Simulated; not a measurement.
# GeSiNH6F at 2 levels of theory: results, times and hardware

GeSiNH6F has 10 atoms, and is taken here with a charge of +1 and with spin multiplicity 2. A run at the PBE0/def2-TZVPD level (228 basis functions) took 60 s, on 2 threads of an AMD EPYC (Zen 3).

Neighbour distances include: Ge–Si 2.38 Å, Si–F 1.64 Å, Si–N 1.72 Å, Ge–H 1.54 to 1.55 Å. Single point, computed with an electronic-structure code. Settings: def2-TZVPD (228 functions); unrestricted. PBE0 took 60 s on 2 threads of an AMD EPYC (Zen 3). Result: energy −2523.96023 hartree.

Another geometry was used too. Neighbour distances include: Ge–Si 2.38 Å, Si–F 1.61 Å, Si–N 1.70 Å, Ge–H 1.54 Å. Single point, computed with an electronic-structure code. Settings: x2c-TZVPPall (236 functions); unrestricted; scalar-relativistic. LDA took 13 s on 4 threads of an Arm Neoverse V2. Result: energy −2541.45784 hartree.

The PBE0/def2-TZVPD run was launched with `dft run input.yaml --threads 2 --pin off --max-ram 5220MiB --events-out events.jsonl --progress --plain --runs-dir runs`.

Times are wall-clock times, each measured once on a host shared with other jobs, which makes it rough. The program was a development build of December 2026, and later builds may differ in speed. Unless noted, its times include a search for a lower state from other starts. Results belong to these settings; their convergence is not shown here.
